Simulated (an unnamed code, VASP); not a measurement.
# The cost of calculations on CaPbS3

The system is a crystal of composition CaPbS3. A relaxation of cell and atoms at the r²SCAN+rVV10 level (5 atoms, 4×4×4 k mesh) finished in 7.4 min in VASP, with 1 MPI rank on an AMD EPYC (Zen 5).

Starting cell: 5 atoms, space group Pm-3m, edges of 5.100 Å, angles of 90°, 26.53 Å³ per atom. Relaxation of cell and atoms, computed with VASP 6.6.1. Settings: plane waves to 550 eV with PAW (Ca_sv, Pb_d, S); a 4×4×4 k mesh; no spin polarisation. r²SCAN+rVV10 took 7.4 min with 1 MPI rank on an AMD EPYC (Zen 5). Result: relaxed volume 26.65 Å³/atom, no gap.

The time of r²SCAN+rVV10 includes a first relaxation with PBE, which took 58 s.

Starting cell: 20 atoms, space group P1, edges of 7.348, 7.281 and 10.162 Å, angles of 90°, 89.1° and 88.3°, 27.17 Å³ per atom. Relaxation of cell and atoms, run with the unnamed code. Settings: plane waves to 420 eV with PAW; a 4×4×2 k mesh; no spin polarisation; PBEsol. Result: relaxed volume 25.88 Å³/atom, gap 0.57 eV.

Each step of the r²SCAN+rVV10 run was launched with `mpirun -np 1 vasp_std > vasp.out`.

Times are wall-clock times, each measured once on a host shared with other jobs, which makes it rough. The unnamed code was a development build of December 2026. Gaps are read on the k mesh, which can miss the band edges. The results hold for the settings shown, and need not be converged.
